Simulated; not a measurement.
# C12H10F2W: results and run times by method

C12H10F2W has 25 atoms, and is taken here with a charge of +1 and with spin multiplicity 2. A run at the PBE0-D4/def2-SVP level (278 basis functions) took 58 s, on 4 threads of an Arm Neoverse V2. Every run below took under a minute.

Neighbour distances: W–C 2.26 to 2.32 Å, C–F 1.35 Å, C–C 1.41 to 1.44 Å, C–H 1.09 Å. Single points, run with an electronic-structure code. Settings: def2-SVP (278 functions); unrestricted; no search from other starts; core potential. Each one ran with 4 threads of an Arm Neoverse V2.
- PBE-D4 (started from an earlier run): 14 s; energy −728.67823 hartree
- r²SCAN-D4 (started from an earlier run): 36 s; energy −729.06524 hartree
- PBE0-D4: 58 s; energy −728.66498 hartree

No ratio to PBE-D4 is drawn for r²SCAN-D4 or PBE0-D4, because of different settings or a start from an earlier run.

The PBE0-D4 run was launched with `dft run in.yaml --threads 4 --pin off --events-out ev --progress --plain --max-ram 6963MiB`.

Times are wall-clock times, each measured once on a host shared with other jobs, which makes it rough. The program was a development build of December 2026, and later builds may differ in speed. The results hold for the settings shown, and need not be converged.
